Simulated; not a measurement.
# Al48N49 at 5 levels of theory: results, times and hardware

The system is a supercell of composition Al48N49. A run at the HSE06 level (97 atoms, 1×1×1 shifted k mesh) finished in 73 s, on one NVIDIA H100 GPU and 2 threads of an AMD EPYC 7R13 (Zen 3). Every run below took under five minutes.

Cell: 97 atoms, edges of 9.341, 10.787 and 9.967 Å, angles of 90°, 10.35 Å³ per atom. Single points with forces, populations and analysis of states, run with an electronic-structure code. Settings: a 1×1×1 shifted k mesh; spin-polarised; symmetry off.

| Method | Basis | Gap (eV) | Largest force (eV/Å) | Net moment (μB) | Wall time | Hardware |
| --- | --- | --- | --- | --- | --- | --- |
| LDA | PAW, 420 eV | 0.48 | 0.273 | 1.00 | 5.1 s | 1 × NVIDIA H100 + 4 threads, AMD EPYC 7R13 (Zen 3) |
| PBE | PAW, 420 eV | 0.70 | 0.191 | 1.00 | 5.5 s | 1 × NVIDIA H100 + 4 threads, AMD EPYC 7R13 (Zen 3) |
| r²SCAN | PAW, 500 eV | 1.19 | 0.186 | 1.00 | 9.3 s | 1 × NVIDIA H100 + 4 threads, AMD EPYC 7R13 (Zen 3) |
| HSE06 | PAW, 420 eV | 2.30 | 0.509 | 1.00 | 73 s | 1 × NVIDIA H100 + 2 threads, AMD EPYC 7R13 (Zen 3) |
| PBE0 | PAW, 420 eV | 3.08 | 0.526 | 1.00 | 46 s | 1 × NVIDIA H100 + 4 threads, AMD EPYC 7R13 (Zen 3) |

No ratio to PBE is drawn for r²SCAN, HSE06 or PBE0, because of different hardware or settings or searches for a lower state. The gap is 1.60 eV wider with HSE06 than with PBE.

The HSE06 run was launched with `dft run in.yaml --threads 2 --pin off --max-ram 20900MiB --runs-dir r --events-out ev --progress --plain --backend cuda --devices 0, --max-vram 18GiB`.

Each time is the wall time of a single run on a host shared with other jobs, which makes it rough. Other jobs may have used the GPU too. The times of the program are those of a development build of December 2026. With spin, its times can include a search for a lower state. Gaps lie between the cell's highest filled and lowest empty level on the k mesh. The results hold for the settings shown, and need not be converged.
